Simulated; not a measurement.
# The cost of calculations on GeSiHSF

GeSiHSF has 5 atoms, and is taken here as neutral and with spin multiplicity 1. A run at the CCSD(T)/def2-TZVP level (159 basis functions) took 41 s, on 2 threads of an Arm Neoverse V2. Every run below took under a minute.

Neighbour distances include: Ge–S 2.41 Å, Ge–F 1.79 Å, Si–S 2.08 Å, Ge–H 1.88 Å. Single points, computed with an electronic-structure code. Each one ran with 2 threads of an Arm Neoverse V2.
- PBE0 (def2-TZVPD, 192 functions; also forces): 6.9 s; energy −2864.64630 hartree, HOMO–LUMO gap 4.79 eV, dipole 2.27 D
- CCSD(T) (def2-TZVP, 159 functions; 20 frozen orbitals): 41 s; energy −2862.78152 hartree, correlation energy −0.81729 hartree

No cost ratio is given, since the runs differ in settings.

The CCSD(T)/def2-TZVP run was launched with `dft run input.yaml --threads 2 --pin off --max-ram 4350MiB --events-out events.jsonl --progress --plain --runs-dir runs`.

Times are wall-clock times, each measured once on a shared host, where other jobs can slow it. The program was a development build of December 2026, and later builds may differ in speed. Unless noted, its times include a search for a lower state from other starts. Results belong to these settings; their convergence is not shown here.
